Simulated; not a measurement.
# How long does CCSD(T) take for C5H5F2NS?

C5H5F2NS (SMILES FC(F)Sc1cc[nH]c1) has 14 atoms, and is taken here as neutral and with spin multiplicity 1. A run at the CCSD(T)/def2-SVP level (155 basis functions) finished in 53 s, on 4 threads of an Arm Neoverse V2. Every run below took under a minute.

Neighbour distances include: C–S 1.76 to 1.82 Å, C–F 1.35 Å, C–N 1.36 to 1.38 Å, C–C 1.38 to 1.43 Å. Single points, run with an electronic-structure code. Each run used 4 threads of an Arm Neoverse V2.

| Method | Basis | Energy (hartree) | Correlation energy (hartree) | Wall time | Notes |
| --- | --- | --- | --- | --- | --- |
| MP2 | def2-TZVPP (360 functions) | −844.94374 | −1.67109 | 11 s | 13 frozen orbitals |
| CCSD(T) | def2-SVP (155 functions) | −844.01985 | −1.41180 | 53 s | 13 frozen orbitals |

No ratio is drawn from the two times, since the runs differ in settings.

Another geometry was used too. Neighbour distances include: C–S 1.77 to 1.81 Å, C–F 1.35 Å, C–N 1.36 Å, C–C 1.37 to 1.41 Å. Single point, computed with an electronic-structure code. Settings: def2-SVP (155 functions); no search from other starts. r²SCAN-D4 took 2.1 s on 4 threads of an Arm Neoverse V2. Result: energy −845.43929 hartree.

The CCSD(T)/def2-SVP run was launched with `dft run input.yaml --threads 4 --pin off --max-ram 7830MiB --events-out events.jsonl --progress --plain --runs-dir runs`.

Each time is the wall time of a single run on a shared host, where other jobs can slow it. The program was a development build of December 2026, and later builds may differ in speed. Unless noted, its times include a search for a lower state from other starts. The results hold for the settings shown, and need not be converged.
